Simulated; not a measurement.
How long does CCSD(T) take for C2H4FNOSi?

C2H4FNOSi (SMILES OC(F)=C=N[SiH3]) has 10 atoms, and is taken here as neutral and with spin multiplicity 1. A run at the CCSD(T)/def2-TZVPP level (253 basis functions) finished in 3.0 min, on 4 threads of an Arm Neoverse V2. Every run below took under five minutes.

Neighbour distances include: Si–N 1.76 Å, C–F 1.35 Å, C–O 1.34 Å, C–N 1.22 Å. Single points, run with an electronic-structure code. Each one ran with 4 threads of an Arm Neoverse V2.

Method     Basis                       Energy (hartree)  Correlation energy (hartree)  HOMO–LUMO gap (eV)  Dipole (D)  Wall time  Notes
PBE-D4     def2-TZVPP (253 functions)  −597.53258        –                             2.46                1.04        2.0 s      also forces
r²SCAN-D4  def2-TZVPP (253 functions)  −597.82794        –                             2.83                1.07        3.9 s      also forces
PBE0-D4    def2-TZVPP (253 functions)  −597.55671        –                             4.74                –           2.4 s
ωB97M-V    def2-TZVPP (253 functions)  −597.89104        –                             9.18                1.09        10 s       also forces
ωB97X-V    def2-TZVPP (253 functions)  −597.85583        –                             9.36                –           6.5 s
B2PLYP     def2-TZVPP (253 functions)  −597.67604        –                             –                   –           4.7 s      10 frozen orbitals
MP2        def2-QZVPP (475 functions)  −597.03599        −1.18881                      –                   –           18 s       10 frozen orbitals
CCSD(T)    def2-TZVPP (253 functions)  −597.00295        −1.17840                      –                   –           3.0 min    10 frozen orbitals

On like hardware and at like settings, r²SCAN-D4/def2-TZVPP took about 1.9 times as long as PBE-D4/def2-TZVPP, and ωB97M-V/def2-TZVPP about 4.9 times. No ratio to PBE-D4/def2-TZVPP is drawn for the other higher levels, since the runs differ in settings.

The CCSD(T)/def2-TZVPP run was launched with:
    dft run in.yaml --threads 4 --pin off --events-out ev --progress --plain --max-ram 10444MiB

Each time is the wall time of a single run on a host shared with other jobs, which makes it rough. The times of the program are those of a development build of December 2026. Unless noted, its times include a search for a lower state from other starts. The results hold for the settings shown, and need not be converged.
